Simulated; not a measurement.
# Timings for Cu4H3: PBE, PBE0 and more

Cu4H3 has 7 atoms, and is taken here with a charge of +1 and with spin multiplicity 1. A run at the PBE0-D4/def2-TZVP level (198 basis functions) finished in 3.7 s, on 4 threads of an Intel Xeon 6975P-C (Granite Rapids). Every run below took under ten seconds.

Neighbour distances: Cu–Cu 2.34 to 2.91 Å, Cu–H 1.62 to 1.69 Å. Single points, run with an electronic-structure code. Settings: def2-TZVP (198 functions); no search from other starts. Hardware for each run: 4 threads of an Intel Xeon 6975P-C (Granite Rapids).
- PBE-D4 (started from an earlier run): 1.8 s; energy −6562.74286 hartree, HOMO–LUMO gap 1.06 eV
- r²SCAN-D4 (started from an earlier run): 3.6 s; energy −6563.65878 hartree, HOMO–LUMO gap 1.28 eV
- PBE0-D4: 3.7 s; energy −6562.71197 hartree, HOMO–LUMO gap 3.10 eV

No ratio to PBE-D4 is drawn for r²SCAN-D4 or PBE0-D4, because of different settings or a start from an earlier run.

The PBE0-D4 run was launched with `dft run in.yaml --threads 4 --pin off --events-out ev --progress --plain --max-ram 4787MiB`.

Times are wall-clock times, each measured once on a shared host, where other jobs can slow it. The program was a development build of December 2026, and later builds may differ in speed. Results belong to these settings; their convergence is not shown here.
